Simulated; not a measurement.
What HF and r²SCAN cost for GaAlSiH2O

GaAlSiH2O has 6 atoms, and is taken here with a charge of +1 and with spin multiplicity 2. A run at the r²SCAN-D4/def2-SVP level (92 basis functions) finished in 3.9 s, on 2 threads of an Arm Neoverse V2. Every run below took under ten seconds.

Neighbour distances: Ga–O 2.06 Å, Al–Si 2.50 Å, Si–O 1.56 Å, Al–H 1.55 to 1.57 Å. Single points, computed with an electronic-structure code. Settings: unrestricted. Hardware for each run: 2 threads of an Arm Neoverse V2.

Method     Basis                    Energy (hartree)  Wall time  Notes
r²SCAN-D4  def2-SVP (92 functions)  −2532.36865       3.9 s      no search from other starts
HF         STO-3G (43 functions)    −2500.40332       7.8 s

No cost ratio is given, since the runs differ in settings. ⟨S²⟩ of the unrestricted determinant reaches 1.77, against 0.75 for a pure spin state.

The r²SCAN-D4/def2-SVP run was launched with:
    dft run input.yaml --threads 2 --pin off --max-ram 4350MiB --events-out events.jsonl --progress --plain --runs-dir runs

Times are wall-clock times, each measured once on a shared host, where other jobs can slow it. The program was a development build of December 2026, and later builds may differ in speed. Unless noted, its times include a search for a lower state from other starts. The results hold for the settings shown, and need not be converged.
